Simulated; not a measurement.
# What PBE0 and CCSD(T) cost for GaAlSiH4

GaAlSiH4 (SMILES [AlH2][SiH-][GaH+]) has 7 atoms, and is taken here as neutral and with spin multiplicity 1. A run at the CCSD(T)/def2-TZVP level (146 basis functions) needed 60 s, on 1 thread of an Arm Neoverse N1. Every run below took under five minutes.

Neighbour distances include: Ga–Si 2.26 Å, Al–Si 2.43 Å, Ga–H 1.57 Å, Si–H 1.52 Å. Single points, run with an electronic-structure code. Each one ran with 1 thread of an Arm Neoverse N1.

| Method | Basis | Energy (hartree) | Correlation energy (hartree) | HOMO–LUMO gap (eV) | Dipole (D) | Wall time | Notes |
| --- | --- | --- | --- | --- | --- | --- | --- |
| PBE0 | def2-TZVPD (176 functions) | −2458.65145 | – | 4.00 | 2.28 | 21 s | also forces |
| CCSD(T) | def2-TZVP (146 functions) | −2456.84902 | −0.47047 | – | – | 60 s | 19 frozen orbitals |

No cost ratio is given, since the runs differ in settings.

The CCSD(T)/def2-TZVP run was launched with `dft run input.yaml --threads 1 --pin off --max-ram 2610MiB --events-out events.jsonl --progress --plain --runs-dir runs`.

Times are wall-clock times, each measured once on a host shared with other jobs, which makes it rough. The times of the program are those of a development build of December 2026. Unless noted, its times include a search for a lower state from other starts. The results hold for the settings shown, and need not be converged.
